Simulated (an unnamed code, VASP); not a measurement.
# How long does G₀W₀@PBE take for MgCl2?

The system is a crystal of composition MgCl2. A run at the G₀W₀@PBE level (3 atoms, 4×4×4 k mesh) took 12 min in the unnamed code, on 2 threads of an Arm Neoverse V1.

Cell: 3 atoms, space group R3m, edges of 6.525 Å, angles of 31.2°, 22.07 Å³ per atom. Single points, run with the unnamed code. Settings: no spin polarisation.

| Method | Basis | k mesh | Gap (eV) | Pressure (GPa) | Largest force (eV/Å) | Wall time | Hardware | Notes |
| --- | --- | --- | --- | --- | --- | --- | --- | --- |
| PBE | PAW, 420 eV | 8×8×8 | 4.59 | 1.9 | 0.044 | 4.3 s | 2 threads, Arm Neoverse V1 | also forces, stress and bands on a path |
| r²SCAN | PAW, 500 eV | 8×8×8 | 5.36 | 0.7 | 0.024 | 10 s | 2 threads, Arm Neoverse V1 | also forces, stress and bands on a path |
| HSE06 | PAW, 420 eV | 4×4×4 | 5.95 | 0.9 | 0.120 | 12 s | 4 threads, Arm Neoverse V1 | also forces, stress and fields on a grid |
| HSE06 | PAW, 420 eV | 6×6×6 | 5.92 | 0.8 | 0.120 | 41 s | 4 threads, Intel Xeon 6975P-C (Granite Rapids) | also forces, stress and bands on a path |
| G₀W₀@HSE06 | PAW, 420 eV | 4×4×4 | 7.60 | – | – | 4.5 min | 2 threads, Arm Neoverse V1 | 249 empty bands; screening to 140 eV; contour deformation |
| G₀W₀@LDA | PAW, 420 eV | 4×4×4 | 6.83 | – | – | 2.9 min | 2 threads, Arm Neoverse V1 | 249 empty bands; screening to 140 eV; contour deformation |
| G₀W₀@PBE | PAW, 420 eV | 4×4×4 | 7.07 | – | – | 12 min | 2 threads, Arm Neoverse V1 | 457 empty bands; screening to 210 eV; contour deformation |

No ratio to PBE is drawn for the higher levels, since the runs differ in hardware or settings. The 7.60 eV of G₀W₀@HSE06 is a quasiparticle gap; its starting point has 5.95 eV.

The cell is the same as above. Single points, run with VASP 6.6.1. Settings: no spin polarisation.

| Method | Basis | k mesh | Gap (eV) | Pressure (GPa) | Largest force (eV/Å) | Hardware | Notes |
| --- | --- | --- | --- | --- | --- | --- | --- |
| PBE | PAW (Cl, Mg), 520 eV | 8×8×8 | 4.59 | 1.7 | 0.025 | 1 MPI rank, AMD EPYC 9R45 (Zen 5) | also forces and stress |
| HSE06 | PAW (Cl, Mg), 520 eV | 4×4×4 | 5.93 | 0.5 | 0.162 | 1 MPI rank, Intel Xeon 6975P-C (Granite Rapids) | also forces and stress |
| G₀W₀@r²SCAN | PAW (Cl_GW, Mg_GW), 500 eV | 4×4×4 | 7.46 | – | – | 1 MPI rank, Intel Xeon Platinum 8124M (Skylake/Cascade Lake) | 257 bands; screening to 140 eV; PRECFOCK = Fast |

The 7.46 eV of G₀W₀@r²SCAN is a quasiparticle gap; its starting point has 5.37 eV.

Starting cell: 3 atoms, space group R3m, edges of 6.990 Å, angles of 29.1°, 23.75 Å³ per atom. Relaxation of cell and atoms, computed with the unnamed code. Further output: fields on a grid. Settings: plane waves to 500 eV with PAW; an 8×8×8 k mesh; no spin polarisation. r²SCAN+rVV10 took 2.8 min on 2 threads of an Intel Xeon at 2.5 GHz (Skylake/Cascade Lake). Result: relaxed volume 22.04 Å³/atom, gap 5.28 eV.

The G₀W₀@PBE run was launched with `dft run input.yaml --threads 2 --pin off --max-ram 3686MiB --backend cpu --events-out ev --progress --plain --runs-dir out`.

Each time is the wall time of a single run on a shared host, where other jobs can slow it. The unnamed code was a development build of December 2026, and later builds may differ in speed. Gaps are read on the k mesh, which can miss the band edges. The results hold for the settings shown, and need not be converged.
